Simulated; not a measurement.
# How long does CCSD(T) take for C5H6OS2?

C5H6OS2 (SMILES CSc1csc(O)c1) has 14 atoms, and is taken here as neutral and with spin multiplicity 1. A run at the CCSD(T)/def2-SVP level (150 basis functions) needed 41 s, on 4 threads of an Arm Neoverse V1.

Neighbour distances include: C–S 1.75 to 1.81 Å, C–O 1.35 Å, C–C 1.38 to 1.44 Å, O–H 0.98 Å. Single points, run with an electronic-structure code. Each one ran with 4 threads of an Arm Neoverse V1.

| Method | Basis | Energy (hartree) | Correlation energy (hartree) | Wall time | Notes |
| --- | --- | --- | --- | --- | --- |
| MP2 | def2-TZVPP (354 functions) | −1064.24320 | −1.39660 | 14 s | 16 frozen orbitals |
| CCSD(T) | def2-SVP (150 functions) | −1063.47525 | −1.21643 | 41 s | 16 frozen orbitals |

No ratio is drawn from the two times, since the runs differ in settings.

Another geometry was used too. Neighbour distances include: C–S 1.73 to 1.81 Å, C–O 1.35 Å, C–C 1.36 to 1.42 Å, O–H 0.96 Å. Single point, run with an electronic-structure code. Settings: def2-SVP (150 functions); no search from other starts. r²SCAN-D4 took 2.4 s on 4 threads of an Arm Neoverse V1. Result: energy −1065.07872 hartree.

The CCSD(T)/def2-SVP run was launched with `dft run input.yaml --threads 4 --pin off --max-ram 7830MiB --events-out events.jsonl --progress --plain --runs-dir runs`.

Each time is the wall time of a single run on a host shared with other jobs, which makes it rough. The program was a development build of December 2026, and later builds may differ in speed. Unless noted, its times include a search for a lower state from other starts. The results hold for the settings shown, and need not be converged.
